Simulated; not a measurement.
How long does BHLYP take for ZnH3O2Cl?

ZnH3O2Cl has 7 atoms, and is taken here as neutral and with spin multiplicity 1. A geometry optimisation at the BHLYP/def2-SVPD level (131 basis functions) needed 37 s, on 4 threads of an Arm Neoverse V2.

Neighbour distances at the start: Zn–O 1.77 to 1.79 Å, Cl–H 1.33 Å, O–H 0.95 Å. No bond of normal length joins ZnH2O2 and HCl, which come within 2.20 Å. Geometry optimisation, run with an electronic-structure code. Settings: def2-SVPD (131 functions). BHLYP took 37 s on 4 threads of an Arm Neoverse V2. Result: energy −2391.29786 hartree, dipole 1.60 D.

Neighbour distances at the start: Zn–O 1.76 to 1.79 Å, Cl–H 1.34 Å, O–H 0.97 Å. No bond of normal length joins ZnH2O2 and HCl, which come within 2.20 Å. Geometry optimisation, run with an electronic-structure code. Settings: def2-SVP (92 functions). r²SCAN-D4 took 2.1 min on 2 threads of an Arm Neoverse V2. Result: energy −2391.30073 hartree, dipole 3.38 D.

The BHLYP/def2-SVPD run was launched with:
    dft run input.yaml --threads 4 --pin off --max-ram 5120MiB --backend cpu --events-out ev --progress --plain --runs-dir out

Times are wall-clock times, each measured once on a shared host, where other jobs can slow it. The program was a development build of December 2026, and later builds may differ in speed. Unless noted, its times include a search for a lower state from other starts. The results hold for the settings shown, and need not be converged.
